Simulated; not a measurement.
# C2SSe: results and run times by method

C2SSe has 4 atoms, and is taken here as neutral and with spin multiplicity 1. A run at the CCSD(T)/def2-TZVPP level (152 basis functions) took 36 s, on 2 threads of an Arm Neoverse V2. Every run below took under a minute.

Neighbour distances: C–Se 1.67 Å, C–S 1.53 Å. No bond of normal length joins CS and CSe, which come within 3.45 Å. Single points, computed with an electronic-structure code. Settings: def2-TZVPP (152 functions). Each one ran with 2 threads of an Arm Neoverse V2.

| Method | Energy (hartree) | Correlation energy (hartree) | HOMO–LUMO gap (eV) | Wall time | Notes |
| --- | --- | --- | --- | --- | --- |
| PBE-D4 | −2875.19104 | – | – | 1.5 s |  |
| r²SCAN-D4 | −2875.72270 | – | – | 3.7 s |  |
| B3LYP-D4 | −2875.86997 | – | – | 2.5 s |  |
| PBE0-D4 | −2875.28524 | – | 5.61 | 2.3 s |  |
| ωB97M-V | −2875.63977 | – | – | 7.5 s |  |
| CCSD(T) | −2873.75252 | −0.77777 | – | 36 s | 16 frozen orbitals |

With matching settings and hardware, r²SCAN-D4 took about 2.5 times as long as PBE-D4, ωB97M-V about 5.0 times and CCSD(T) about 24 times.

The CCSD(T) run was launched with `dft run in.yaml --threads 2 --pin off --events-out ev --progress --plain --max-ram 4352MiB`.

Each time is the wall time of a single run on a shared host, where other jobs can slow it. The program was a development build of December 2026, and later builds may differ in speed. Unless noted, its times include a search for a lower state from other starts. Results belong to these settings; their convergence is not shown here.
